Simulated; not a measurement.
# What PBE and PBE0 cost for C2AuNO

C2AuNO has 5 atoms, and is taken here as neutral and with spin multiplicity 3, which need not be its ground state. A run at the PBE0-D4/def2-TZVP level (164 basis functions) needed 25 s, on 4 threads of an AMD EPYC 7B13 (Zen 3). Every run below took under five minutes.

Neighbour distances: Au–C 1.94 to 1.98 Å, C–O 1.15 Å, C–N 1.18 Å. Single points, run with an electronic-structure code. Settings: def2-TZVP (164 functions); unrestricted; no search from other starts; core potential. Each one ran with 4 threads of an AMD EPYC 7B13 (Zen 3).

| Method | Energy (hartree) | Wall time | Notes |
| --- | --- | --- | --- |
| PBE-D4 | −341.68191 | 40 s | started from an earlier run |
| r²SCAN-D4 | −341.80999 | 74 s | started from an earlier run |
| PBE0-D4 | −341.61146 | 25 s |  |

No ratio to PBE-D4 is drawn for r²SCAN-D4 or PBE0-D4, because of different settings or a start from an earlier run.

The PBE0-D4 run was launched with `dft run in.yaml --threads 4 --pin off --events-out ev --progress --plain --max-ram 3916MiB`.

Times are wall-clock times, each measured once on a shared host, where other jobs can slow it. The program was a development build of December 2026, and later builds may differ in speed. Results belong to these settings; their convergence is not shown here.
